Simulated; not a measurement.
# How long does r²SCAN take for Hf32TiO64?

The system is a supercell of composition Hf32TiO64 with a charge of +3 per cell. A run at the r²SCAN level (97 atoms, 1×1×1 k mesh) finished in 5.7 s, on one NVIDIA H100 GPU and 4 threads of an AMD EPYC 7R13 (Zen 3).

Cell: 97 atoms, edges of 10.323, 10.425 and 10.705 Å, angles of 90°, 99.7° and 90°, 11.71 Å³ per atom. Single points with forces, computed with an electronic-structure code. Settings: spin-polarised; total moment held. Each run used one NVIDIA H100 GPU and 4 threads of an AMD EPYC 7R13 (Zen 3).

| Method | Basis | k mesh | Gap (eV) | Largest force (eV/Å) | Net moment (μB) | Wall time | Notes |
| --- | --- | --- | --- | --- | --- | --- | --- |
| PBE | PAW (an earlier set), 420 eV | 2×2×2 shifted | 0.91 | 0.054 | 1.00 | 40 s | started from an earlier run; also populations, field gradients and analysis of states |
| r²SCAN | PAW (an earlier set), 500 eV | 1×1×1 | 1.31 | 0.193 | 1.00 | 5.7 s |  |

No cost ratio is given, since the runs differ in settings.

Each time is the wall time of a single run on a host shared with other jobs, which makes it rough. Other jobs may have used the GPU too. The times of the program are those of a development build of December 2026. With spin, its times can include a search for a lower state. Gaps lie between the cell's highest filled and lowest empty level on the k mesh. Some runs may not have reached the lowest state. The results hold for the settings shown, and need not be converged.
